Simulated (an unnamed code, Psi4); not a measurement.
# The cost of calculations on HfN4H8

HfN4H8 has 13 atoms, and is taken here with a charge of +1 and with spin multiplicity 2. A run at the CCSD(T)/def2-SVP level (128 basis functions) finished in 54 s in the unnamed code, on 8 threads of an Arm Neoverse V1.

Neighbour distances: Hf–N 2.01 to 2.24 Å, N–H 1.02 to 1.03 Å. Single points, run with the unnamed code. Settings: def2-SVP (128 functions); unrestricted; core potential. Each one ran with 8 threads of an Arm Neoverse V1.

| Method | Energy (hartree) | Correlation energy (hartree) | Wall time | Notes |
| --- | --- | --- | --- | --- |
| BLYP | −271.44647 | – | 2.1 s |  |
| PBE | −271.29540 | – | 2.0 s |  |
| r²SCAN | −271.43989 | – | 4.8 s |  |
| HF | −269.66217 | – | 0.84 s |  |
| B3LYP | −271.55878 | – | 1.6 s |  |
| PBE0-D4 | −271.27288 | – | 1.7 s |  |
| ωB97M-V | −271.34712 | – | 7.5 s |  |
| B2PLYP | −271.17180 | – | 2.3 s | 4 frozen orbitals |
| MP2 | −270.54718 | −0.88501 | 0.92 s | 4 frozen orbitals |
| RPA@PBE | −271.00922 | −1.44321 | 4.2 s | 4 frozen orbitals |
| CCSD(T) | −270.62139 | −0.95921 | 54 s | 4 frozen orbitals |

No ratio to PBE is drawn for the higher levels, because of different settings or searches for a lower state. MP2 gives 92 % of the correlation energy of CCSD(T).

Another geometry was used too. Neighbour distances: Hf–N 2.05 Å, N–H 1.01 Å. Single points, computed with Psi4 1.11. Settings: def2-SVP (128 functions); unrestricted; core potential.

| Method | Energy (hartree) | Correlation energy (hartree) | Notes |
| --- | --- | --- | --- |
| r²SCAN | −271.42613 | – |  |
| HF | −269.62767 | – |  |
| ωB97M-V | −271.31524 | – |  |
| B2PLYP | −271.14585 | – | 4 frozen orbitals; density fitting for correlation |
| MP3 | −270.53754 | −0.90982 | 4 frozen orbitals |

The CCSD(T) run was launched with `dft run run.yaml --threads 8 --pin off --max-ram 17400MiB --events-out events.jsonl --progress --plain --runs-dir runs`.

Each time is the wall time of a single run on a shared host, where other jobs can slow it. The times of the unnamed code are those of a development build of December 2026. Unless noted, its times include a search for a lower state from other starts. Results belong to these settings; their convergence is not shown here.
